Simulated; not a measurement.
CsCd2 at 2 levels of theory: results, times and hardware

The system is a crystal of composition CsCd2. A run at the r²SCAN level (6 atoms, 6×6×6 k mesh) took 76 s, on 1 thread of an AMD EPYC (Zen 3). Every run below took under five minutes.

Cell: 6 atoms, space group Fd-3m, edges of 6.841 Å, angles of 60°, 37.72 Å³ per atom. Single points with forces and stress, run with an electronic-structure code. Settings: a 6×6×6 k mesh; no spin polarisation. Each run used 1 thread of an AMD EPYC (Zen 3).

Method  Basis        Gap (eV)  Pressure (GPa)  Wall time  Notes
PBE     PAW, 420 eV  none      0.0             3.1 min    also bands on a path, DOS, Bader charges, populations and fields on a grid
r²SCAN  PAW, 500 eV  none      −0.7            76 s

No cost ratio is given, since the runs differ in settings.

The r²SCAN run was launched with:
    dft run input.yaml --threads 1 --pin off --max-ram 2560MiB --backend cpu --events-out ev --progress --plain --runs-dir out

Each time is the wall time of a single run on a host shared with other jobs, which makes it rough. The program was a development build of December 2026, and later builds may differ in speed. The results hold for the settings shown, and need not be converged.
